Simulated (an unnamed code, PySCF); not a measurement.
# The cost of calculations on TiSiH3OI3

TiSiH3OI3 has 9 atoms, and is taken here as neutral and with spin multiplicity 1. A run at the CCSD(T)/def2-SVP level (156 basis functions) finished in PySCF, on 2 threads of an Intel Xeon 6975P-C (Granite Rapids).

Neighbour distances: Ti–I 2.55 Å, Ti–O 1.72 Å, Si–O 1.69 Å, Si–H 1.49 Å. Single points, run with the unnamed code. Settings: def2-TZVPP; core potential.

| Method | Energy (hartree) | Dipole (D) | Wall time | Hardware | Notes |
| --- | --- | --- | --- | --- | --- |
| LDA | −2104.47690 | 2.50 | 2.2 s | 8 threads, Intel Xeon Platinum 8488C (Sapphire Rapids) | also forces |
| PBE-D4 | −2108.98177 | 2.42 | 3.1 s | 8 threads, Intel Xeon Platinum 8488C (Sapphire Rapids) | also forces |
| B97M-V | −2109.09184 | 2.16 | 9.1 s | 8 threads, Intel Xeon Platinum 8488C (Sapphire Rapids) | also forces |
| r²SCAN-D4 | −2109.71998 | 2.47 | 5.3 s | 8 threads, Intel Xeon Platinum 8488C (Sapphire Rapids) | also forces |
| B3LYP-D4 | −2109.79170 | 2.44 | 6.7 s | 8 threads, Intel Xeon Platinum 8488C (Sapphire Rapids) | also forces |
| PBE0-D4 | −2109.08447 | 2.49 | 6.2 s | 8 threads, Intel Xeon Platinum 8488C (Sapphire Rapids) | also forces |
| ωB97M-V | −2109.27078 | 2.61 | 13 s | 8 threads, Intel Xeon Platinum 8488C (Sapphire Rapids) | also forces |
| B2PLYP | −2108.62617 | – | 9.3 s | 8 threads, Intel Xeon Platinum 8488C (Sapphire Rapids) |  |
| MP2 | −2106.55703 | – | 6.7 s | 8 threads, Intel Xeon Platinum 8488C (Sapphire Rapids) |  |
| CCSD(T) | −2106.53847 | – | 19 s | 1 × NVIDIA H100 + 2 threads, AMD EPYC 7R13 (Zen 3) |  |

With matching settings and hardware, r²SCAN-D4 took about 1.7 times as long as PBE-D4, and ωB97M-V about 4.4 times. No ratio to PBE-D4 is drawn for B2PLYP, MP2 or CCSD(T), since the runs differ in hardware or settings.

Another geometry was used too. Neighbour distances: Ti–I 2.55 Å, Ti–O 1.74 Å, Si–O 1.66 Å, Si–H 1.48 Å. Single points, run with PySCF 2.14.0. Settings: density fitting; core potential. Each one ran with 2 threads of an Intel Xeon 6975P-C (Granite Rapids).

| Method | Basis | Energy (hartree) | Correlation energy (hartree) | HOMO–LUMO gap (eV) | Dipole (D) | Notes |
| --- | --- | --- | --- | --- | --- | --- |
| PBE-D4 | def2-TZVPP (329 functions) | −2108.98234 | – | 2.50 | 2.03 |  |
| r²SCAN-D4 | def2-TZVPP (329 functions) | −2109.72100 | – | 2.77 | 2.06 |  |
| ωB97M-V | def2-TZVPP (329 functions) | −2109.27135 | – | 8.08 | 2.18 |  |
| B2PLYP | def2-TZVPP (329 functions) | −2108.62716 | – | – | – | 23 frozen orbitals |
| MP2 | def2-TZVPP (329 functions) | −2106.55724 | −2.31352 | – | – | 23 frozen orbitals |
| CCSD(T) | def2-SVP (156 functions) | −2104.93594 | −1.04781 | – | – | 23 frozen orbitals |

The CCSD(T)/def2-SVP run was launched with `python input.py`.

Each time is the wall time of a single run on a shared host, where other jobs can slow it. Other jobs may have used the GPU too. The unnamed code was a development build of December 2026, and later builds may differ in speed. Unless noted, its times include a search for a lower state from other starts. The results hold for the settings shown, and need not be converged.
